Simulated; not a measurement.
# What PBE and HSE06 cost for VSi46C48

The system is a supercell of composition VSi46C48 with a charge of +1 per cell. A run at the HSE06 level (95 atoms, 1×1×1 shifted k mesh) finished in 1.9 min, on 8 threads of an Intel Xeon 6975P-C (Granite Rapids), building on an earlier run. Every run below took under five minutes.

Cell: 95 atoms, edges of 10.718, 10.718 and 10.129 Å, angles of 90°, 90° and 120°, 10.61 Å³ per atom. Single points with forces, computed with an electronic-structure code. Settings: no spin polarisation. Each run used 8 threads of an Intel Xeon 6975P-C (Granite Rapids).
- PBE (plane waves to 420 eV with PAW (an earlier set); 2×2×2 shifted mesh; started from an earlier run; also populations and analysis of states): 21 s; gap 0.20 eV, largest force 0.100 eV/Å
- r²SCAN (plane waves to 500 eV with PAW (an earlier set); 1×1×1 shifted mesh): 10 s; gap 0.31 eV, largest force 0.195 eV/Å
- HSE06 (plane waves to 420 eV with PAW (an earlier set); 1×1×1 shifted mesh; started from an earlier run; also populations and analysis of states): 1.9 min; largest force 0.668 eV/Å

No ratio to PBE is drawn for r²SCAN or HSE06, since the runs differ in settings. At one k point in this cell, the results of HSE06 may be off.

The HSE06 run was launched with `dft run input.yaml --threads 8 --pin off --max-ram 19783MiB --backend cpu --events-out ev --progress --plain --runs-dir out`.

Times are wall-clock times, each measured once on a host shared with other jobs, which makes it rough. The times of the program are those of a development build of December 2026. Gaps lie between the cell's highest filled and lowest empty level on the k mesh. The results hold for the settings shown, and need not be converged.
